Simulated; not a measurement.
Timings for Ag2Cl: PBE, PBE0 and more

Ag2Cl has 3 atoms, and is taken here with a charge of −1 and with spin multiplicity 3, which need not be its ground state. A run at the PBE0-D4/def2-TZVPD level (126 basis functions) took 2.6 s, on 4 threads of an Arm Neoverse V1. Every run below took under ten seconds.

Neighbour distances: Ag–Ag 2.72 Å, Ag–Cl 2.51 Å. Single points, computed with an electronic-structure code. Settings: def2-TZVPD (126 functions); unrestricted; no search from other starts; core potential. Each one ran with 4 threads of an Arm Neoverse V1.

Method     Energy (hartree)  Wall time  Notes
PBE-D4     −754.13069        1.8 s      started from an earlier run
r²SCAN-D4  −754.36230        5.5 s      started from an earlier run
PBE0-D4    −754.12511        2.6 s

No ratio to PBE-D4 is drawn for r²SCAN-D4 or PBE0-D4, because of different settings or a start from an earlier run. The highest filled level lies above zero in at least one run, where the extra charge is then held only by the finite basis.

The PBE0-D4 run was launched with:
    dft run in.yaml --threads 4 --pin off --events-out ev --progress --plain --max-ram 3916MiB

Times are wall-clock times, each measured once on a host shared with other jobs, which makes it rough. The times of the program are those of a development build of December 2026. Results belong to these settings; their convergence is not shown here.
